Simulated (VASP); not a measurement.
ThSi: results and run times by method

The system is a crystal of composition ThSi. A run at the r²SCAN level (2 atoms, 10×10×10 k mesh) took 3.6 min in VASP, with 1 MPI rank on an AMD EPYC (Zen 5). Every run below took under five minutes.

Cell: 2 atoms, space group Pm-3m, edges of 3.633 Å, angles of 90°, 23.98 Å³ per atom. Single points, computed with VASP 6.6.1. Settings: a 10×10×10 k mesh; no spin polarisation.

Method  Basis                 Gap (eV)  Pressure (GPa)  Wall time  Hardware
PBE     PAW (Si, Th), 520 eV  none      0.0             80 s       1 MPI rank, Intel Xeon Platinum 8259CL (Cascade Lake)
r²SCAN  PAW (Si, Th), 800 eV  none      0.4             3.6 min    1 MPI rank, AMD EPYC (Zen 5)

No ratio is drawn from the two times, since the runs differ in hardware and settings. The time of r²SCAN includes a first step with PBE, which took 46 s.

Each step of the r²SCAN run was launched with:
    mpirun -np 1 vasp_std > vasp.out

Times are wall-clock times, each measured once on a shared host, where other jobs can slow it. The results hold for the settings shown, and need not be converged.
